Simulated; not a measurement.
# How long does r²SCAN take for CaGe2S3?

The system is a crystal of composition CaGe2S3. A run at the r²SCAN level (6 atoms, 10×10×10 k mesh) finished in 35 s, on 2 threads of an Arm Neoverse V1. Every run below took under a minute.

Cell: 6 atoms, space group I4/mmm, edges of 8.774 Å, angles of 154.3°, 154.3° and 36.6°, 21.07 Å³ per atom. Single points with forces, stress and bands on a path, run with an electronic-structure code. Settings: a 10×10×10 k mesh; no spin polarisation. Each run used 2 threads of an Arm Neoverse V1.

| Method | Basis | Gap (eV) | Pressure (GPa) | Largest force (eV/Å) | Wall time |
| --- | --- | --- | --- | --- | --- |
| PBE | PAW, 420 eV | 0.90 | 1.0 | 0.063 | 18 s |
| r²SCAN | PAW, 500 eV | 0.98 | 0.0 | 0.003 | 35 s |

No ratio is drawn from the two times, since the runs differ in settings.

The r²SCAN run was launched with `dft run input.yaml --threads 2 --pin off --max-ram 3686MiB --backend cpu --events-out ev --progress --plain --runs-dir out`.

Times are wall-clock times, each measured once on a host shared with other jobs, which makes it rough. The times of the program are those of a development build of December 2026. Gaps are read on the k mesh, which can miss the band edges. The results hold for the settings shown, and need not be converged.
